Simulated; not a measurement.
# The cost of calculations on GeP2F2

GeP2F2 (SMILES FP(F)[P+]#[Ge-]) has 5 atoms, and is taken here as neutral and with spin multiplicity 1. A run at the r²SCAN-D4/def2-SVP level (96 basis functions) finished in 7.8 s, on 1 thread of an AMD EPYC (Zen 3). Every run below took under ten seconds.

Neighbour distances: Ge–P 2.18 Å, P–P 2.18 Å, P–F 1.62 to 1.71 Å. Single points, computed with an electronic-structure code. Each run used 1 thread of an AMD EPYC (Zen 3).
- r²SCAN-D4 (def2-SVP, 96 functions; no search from other starts): 7.8 s; energy −2958.65786 hartree
- HF (STO-3G, 46 functions): 1.8 s; energy −2921.57198 hartree

No ratio is drawn from the two times, since the runs differ in settings.

The r²SCAN-D4/def2-SVP run was launched with `dft run input.yaml --threads 1 --pin off --max-ram 2610MiB --events-out events.jsonl --progress --plain --runs-dir runs`.

Each time is the wall time of a single run on a shared host, where other jobs can slow it. The program was a development build of December 2026, and later builds may differ in speed. Unless noted, its times include a search for a lower state from other starts. The results hold for the settings shown, and need not be converged.
